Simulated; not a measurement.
# Ge2CN4: results and run times by method

The system is a crystal of composition Ge2CN4. A run at the HSE06 level (14 atoms, 2×6×2 k mesh) needed 63 s, on one NVIDIA H100 GPU and 2 threads of an AMD EPYC 7R13 (Zen 3). Every run below took under five minutes.

Cell: 14 atoms, space group P2_1/m, edges of 7.586, 2.905 and 7.524 Å, angles of 90°, 120.1° and 90°, 10.24 Å³ per atom. Single points with forces, stress and bands on a path, run with an electronic-structure code. Settings: no spin polarisation. Each run used one NVIDIA H100 GPU and 2 threads of an AMD EPYC 7R13 (Zen 3).

| Method | Basis | k mesh | Gap (eV) | Pressure (GPa) | Largest force (eV/Å) | Wall time | Notes |
| --- | --- | --- | --- | --- | --- | --- | --- |
| PBE | PAW, 420 eV | 4×8×4 | 1.15 | 6.3 | 0.341 | 10 s |  |
| r²SCAN | PAW, 500 eV | 4×8×4 | 1.44 | 0.0 | 0.001 | 12 s | also fields on a grid |
| HSE06 | PAW, 420 eV | 2×6×2 | 2.53 | −2.0 | 0.328 | 63 s |  |
| PBE0 | PAW, 420 eV | 2×6×2 | 3.29 | −2.2 | 0.330 | 66 s | also fields on a grid |

No ratio to PBE is drawn for r²SCAN, HSE06 or PBE0, since the runs differ in settings.

Starting cell: 14 atoms, space group P2_1/m, edges of 7.657, 2.937 and 7.597 Å, angles of 90°, 120.2° and 90°, 10.54 Å³ per atom. Relaxation of cell and atoms, run with an electronic-structure code. Further output: fields on a grid. Settings: plane waves to 500 eV with PAW; a 4×8×4 k mesh; no spin polarisation. r²SCAN took 25 s on one NVIDIA H100 GPU and 2 threads of an AMD EPYC 7R13 (Zen 3). Result: relaxed volume 10.24 Å³/atom, gap 1.44 eV.

Each time is the wall time of a single run on a host shared with other jobs, which makes it rough. Other jobs may have used the GPU too. The times of the program are those of a development build of December 2026. Gaps are read on the k mesh, which can miss the band edges. The results hold for the settings shown, and need not be converged.
